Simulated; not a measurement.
# How long does CCSD(T) take for C2H6IIn?

C2H6IIn has 10 atoms, and is taken here with a charge of +1 and with spin multiplicity 2. A run at the CCSD(T)/def2-SVP level (110 basis functions) finished in 52 s, on 4 threads of an Arm Neoverse V1, building on an earlier run.

Neighbour distances: In–I 2.72 Å, In–C 2.15 Å, C–H 1.10 Å. Single points, computed with an electronic-structure code. Settings: unrestricted; no search from other starts; core potential; started from an earlier run. Each run used 4 threads of an Arm Neoverse V1.

| Method | Basis | Energy (hartree) | Correlation energy (hartree) | Wall time | Notes |
| --- | --- | --- | --- | --- | --- |
| PBE-D4 | def2-TZVP (198 functions) | −567.31425 | – | 3.9 s |  |
| r²SCAN-D4 | def2-TZVP (198 functions) | −567.56967 | – | 10 s |  |
| PBE0-D4 | def2-TZVP (198 functions) | −567.34569 | – | 8.0 s |  |
| CCSD(T) | def2-SVP (110 functions) | −565.32172 | −0.54206 | 52 s | 10 frozen orbitals |

No ratio to PBE-D4/def2-TZVP is drawn for r²SCAN-D4/def2-TZVP, PBE0-D4/def2-TZVP or CCSD(T)/def2-SVP, because of different settings or a start from an earlier run.

The CCSD(T)/def2-SVP run was launched with `dft run in.yaml --threads 4 --pin off --events-out ev --progress --plain --max-ram 3916MiB`.

Times are wall-clock times, each measured once on a host shared with other jobs, which makes it rough. The program was a development build of December 2026, and later builds may differ in speed. The results hold for the settings shown, and need not be converged.
